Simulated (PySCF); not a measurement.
# C6H9NO2 at 2 levels of theory: results, times and hardware

C6H9NO2 (SMILES CCC(=O)OC(C)C#N) has 18 atoms, and is taken here as neutral and with spin multiplicity 1. An NMR calculation at the PBE0/pcSseg-1 level (198 basis functions) needed 26 s in PySCF, on 1 thread of an Arm Neoverse V2. Every run below took under a minute.

Neighbour distances: C–O 1.20 to 1.43 Å, C–N 1.14 Å, C–C 1.45 to 1.53 Å, C–H 1.09 to 1.10 Å. NMR calculations, computed with PySCF 2.14.0 (with in-house routines). Settings: pcSseg-1 (198 functions); density fitting. Each one ran with 1 thread of an Arm Neoverse V2.
- PW91: 39 s; mean C shielding 111.8 ppm, mean H shielding 29.46 ppm, HOMO–LUMO gap 5.57 eV
- PBE0 (also field gradients): 26 s; mean C shielding 116.6 ppm, mean H shielding 29.53 ppm, HOMO–LUMO gap 8.35 eV

No ratio is drawn from the two times, since the runs differ in settings.

Times are wall-clock times, each measured once on a shared host, where other jobs can slow it. The results hold for the settings shown, and need not be converged.
